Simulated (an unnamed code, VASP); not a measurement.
# How long does r²SCAN take for GaBiO2?

The system is a crystal of composition GaBiO2. A run at the r²SCAN level (4 atoms, 12×12×12 k mesh) took 96 s in the unnamed code, on 1 thread of an AMD EPYC 7R43 (Zen 3).

Starting cell: 4 atoms, space group F222, edges of 7.060, 6.787 and 3.167 Å, angles of 81.6°, 72° and 26.3°, 15.22 Å³ per atom. Relaxation of cell and atoms, computed with VASP 6.6.1. Settings: plane waves to 600 eV with PAW (Bi_d, Ga_d, O); a 12×12×12 k mesh; no spin polarisation; PBE. Result: relaxed volume 15.14 Å³/atom, no gap.

Another cell: 4 atoms, space group F222, edges of 7.137, 6.834 and 3.177 Å, angles of 82.3°, 71.6° and 26.2°, 15.15 Å³ per atom. Single point with forces and stress, computed with the unnamed code. Settings: plane waves to 500 eV with PAW; a 12×12×12 k mesh; no spin polarisation. r²SCAN took 96 s on 1 thread of an AMD EPYC 7R43 (Zen 3). Result: no gap, pressure −4.5 GPa, largest force 0.414 eV/Å.

The r²SCAN run was launched with `dft run input.yaml --threads 1 --pin off --max-ram 2560MiB --backend cpu --events-out ev --progress --plain --runs-dir out`.

Each time is the wall time of a single run on a host shared with other jobs, which makes it rough. The unnamed code was a development build of December 2026, and later builds may differ in speed. Results belong to these settings; their convergence is not shown here.
